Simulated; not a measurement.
# Timings for ZnSi4N2H12: LDA, CCSD(T) and more

ZnSi4N2H12 (SMILES [SiH3][N]([SiH3])[Zn][N]([SiH3])[SiH3]) has 19 atoms, and is taken here as neutral and with spin multiplicity 1. A run at the CCSD(T)/def2-TZVPP level (462 basis functions) finished in 34 s, on one NVIDIA H100 GPU and 4 threads of an AMD EPYC 7R13 (Zen 3). Every run below took under a minute.

Neighbour distances: Zn–N 1.82 Å, Si–N 1.72 Å, Si–H 1.49 Å. Single points, computed with an electronic-structure code. Each run used one NVIDIA H100 GPU and 4 threads of an AMD EPYC 7R13 (Zen 3).

| Method | Basis | Energy (hartree) | Correlation energy (hartree) | HOMO–LUMO gap (eV) | Wall time | Notes |
| --- | --- | --- | --- | --- | --- | --- |
| LDA | def2-TZVPP (462 functions) | −3045.74915 | – | 3.94 | 2.3 s |  |
| BLYP-D4 | def2-TZVPP (462 functions) | −3054.32648 | – | 4.12 | 2.8 s |  |
| B97M-V | def2-TZVPP (462 functions) | −3053.60478 | – | 4.50 | 4.2 s |  |
| r²SCAN-D4 | def2-TZVPP (462 functions) | −3054.09505 | – | 4.62 | 4.3 s | also forces |
| HF | pcseg-2 (420 functions) | −3049.62411 | – | – | 3.1 s | also forces |
| HSE06-D4 | def2-TZVPP (462 functions) | −3053.37433 | – | 5.47 | 3.1 s |  |
| PBE0-D4 | def2-TZVPP (462 functions) | −3053.41001 | – | 6.24 | 3.0 s |  |
| r²SCANh-D4 | def2-TZVPP (462 functions) | −3054.06847 | – | 5.40 | 3.7 s |  |
| B2PLYP | def2-TZVPP (462 functions) | −3053.42081 | – | – | 3.6 s | 31 frozen orbitals |
| MP2 | def2-QZVPP (854 functions) | −3051.25265 | −1.53875 | – | 7.5 s | 31 frozen orbitals |
| RPA@PBE | def2-TZVPP (462 functions) | −3051.81005 | −2.31600 | – | 4.4 s | 31 frozen orbitals |
| CCSD(T) | def2-TZVPP (462 functions) | −3051.15377 | −1.52552 | – | 34 s | 31 frozen orbitals |

No ratio to LDA/def2-TZVPP is drawn for the higher levels, because of different settings or a GPU on a shared host.

The CCSD(T)/def2-TZVPP run was launched with `dft run in.yaml --threads 4 --pin off --events-out ev --progress --plain --max-ram 41984MiB --backend cuda --devices 0, --max-vram 37GiB`.

Times are wall-clock times, each measured once on a shared host, where other jobs can slow it. Other jobs may have used the GPU too. The times of the program are those of a development build of December 2026. Unless noted, its times include a search for a lower state from other starts. Results belong to these settings; their convergence is not shown here.
